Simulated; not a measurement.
# The cost of calculations on Ca11

The system is a slab of composition Ca11. A run at the r²SCAN level (11 atoms, 8×10×1 k mesh) finished in 1.7 min, on 2 threads of an Intel Xeon Platinum 8375C (Ice Lake). Every run below took under five minutes.

Starting cell: 11 atoms, edges of 3.857, 3.857 and 51.495 Å, angles of 90°, 90° and 60°. Relaxation of the atoms, run with an electronic-structure code. Settings: plane waves to 420 eV with PAW; a 14×14×1 k mesh; no spin polarisation. PBEsol took 2.3 min on 2 threads of an Intel Xeon at 2.3 GHz. Result: no gap.

Another structure of this composition: 11 atoms, edges of 5.568, 3.937 and 39.687 Å, angles of 90°. Single point with forces, run with an electronic-structure code. Settings: plane waves to 500 eV with PAW; an 8×10×1 k mesh; no spin polarisation. r²SCAN took 1.7 min on 2 threads of an Intel Xeon Platinum 8375C (Ice Lake). Result: no gap, largest force 0.072 eV/Å.

The r²SCAN run was launched with `dft run input.yaml --threads 2 --pin off --max-ram 5120MiB --backend cpu --events-out ev --progress --plain --runs-dir out`.

Times are wall-clock times, each measured once on a shared host, where other jobs can slow it. The times of the program are those of a development build of December 2026. The results hold for the settings shown, and need not be converged.
